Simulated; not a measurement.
The cost of calculations on C2H5NOSi

C2H5NOSi has 10 atoms, and is taken here as neutral and with spin multiplicity 1. A run at the CCSD(T)/def2-TZVPP level (236 basis functions) needed 82 s, on 4 threads of a virtual AMD Turin. Every run below took under five minutes.

Neighbour distances include: Si–O 1.73 Å, Si–C 1.81 to 2.14 Å, C–O 1.37 Å, C–N 1.35 Å. Single points, computed with an electronic-structure code. Each run used 4 threads of a virtual AMD Turin.

Method     Basis                       Energy (hartree)  Correlation energy (hartree)  HOMO–LUMO gap (eV)  Dipole (D)  Wall time  Notes
LDA        def2-TZVPP (236 functions)  −495.92327        –                             4.05                –           1.6 s
revPBE-D4  def2-TZVPP (236 functions)  −498.68392        –                             4.15                –           2.1 s
B97M-V     def2-TZVPP (236 functions)  −498.68254        –                             4.62                –           5.5 s
r²SCAN-D4  def2-TZVPP (236 functions)  −498.64790        –                             4.72                2.13        3.8 s      also forces
HSE06-D4   def2-TZVPP (236 functions)  −498.41467        –                             5.37                –           3.1 s
LC-ωPBE    def2-TZVPP (236 functions)  −498.55942        –                             10.95               –           2.7 s
PBE0-D4    def2-TZVPP (236 functions)  −498.43216        –                             6.15                –           2.9 s
B2PLYP     def2-TZVPP (236 functions)  −498.50234        –                             –                   –           4.8 s      9 frozen orbitals
MP2        def2-QZVPP (448 functions)  −497.94467        −0.93621                      –                   –           22 s       9 frozen orbitals
RPA@PBE    def2-TZVPP (236 functions)  −498.33201        −1.40355                      –                   –           4.6 s      9 frozen orbitals
CCSD(T)    def2-TZVPP (236 functions)  −497.92915        −0.93955                      –                   –           82 s       9 frozen orbitals

On like hardware and at like settings, B2PLYP/def2-TZVPP took about 3.1 times as long as LDA/def2-TZVPP, RPA@PBE/def2-TZVPP about 2.9 times and CCSD(T)/def2-TZVPP about 53 times. No ratio to LDA/def2-TZVPP is drawn for r²SCAN-D4/def2-TZVPP or MP2/def2-QZVPP, since the runs differ in settings.

Each time is the wall time of a single run on a shared host, where other jobs can slow it. The program was a development build of December 2026, and later builds may differ in speed. Unless noted, its times include a search for a lower state from other starts. Results belong to these settings; their convergence is not shown here.
